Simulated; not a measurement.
# The cost of calculations on C6H19AlO4Si

C6H19AlO4Si has 31 atoms, and is taken here as neutral and with spin multiplicity 1. A run at the MP2/def2-TZVPP level took 42 s, on 8 threads of an Intel Xeon Platinum 8259CL (Cascade Lake). Every run below took under five minutes.

Neighbour distances include: Si–O 1.64 to 1.65 Å, Al–O 1.92 Å, Al–C 1.97 to 2.12 Å, C–C 1.53 Å. The geometry comes from a search for a transition state. Single points, computed with an electronic-structure code. Settings: def2-TZVPP. Hardware for each run: 8 threads of an Intel Xeon Platinum 8259CL (Cascade Lake).

| Method | Energy (hartree) | Dipole (D) | Wall time | Notes |
| --- | --- | --- | --- | --- |
| LDA | −1066.74766 | 1.17 | 11 s | also forces |
| PBE-D4 | −1072.44892 | 1.21 | 14 s | also forces |
| B97M-V | −1073.15926 | 1.27 | 41 s | also forces |
| r²SCAN-D4 | −1073.04159 | 1.24 | 24 s | also forces |
| B3LYP-D4 | −1073.47794 | 1.24 | 37 s | also forces |
| PBE0-D4 | −1072.54391 | 1.23 | 35 s | also forces |
| ωB97M-V | −1073.11231 | 1.29 | 71 s | also forces |
| PBE-QIDH | −1072.28561 | – | 52 s |  |
| MP2 | −1071.28842 | – | 42 s |  |

On like hardware and at like settings, r²SCAN-D4 took about 1.7 times as long as PBE-D4, and ωB97M-V about 4.9 times. No ratio to PBE-D4 is drawn for PBE-QIDH or MP2, since the runs differ in settings.

The MP2 run was launched with `dft run input.yaml --threads 8 --pin off --max-ram 18432MiB --backend cpu --events-out ev --progress --plain --runs-dir out`.

Each time is the wall time of a single run on a host shared with other jobs, which makes it rough. The program was a development build of December 2026, and later builds may differ in speed. Unless noted, its times include a search for a lower state from other starts. Results belong to these settings; their convergence is not shown here.
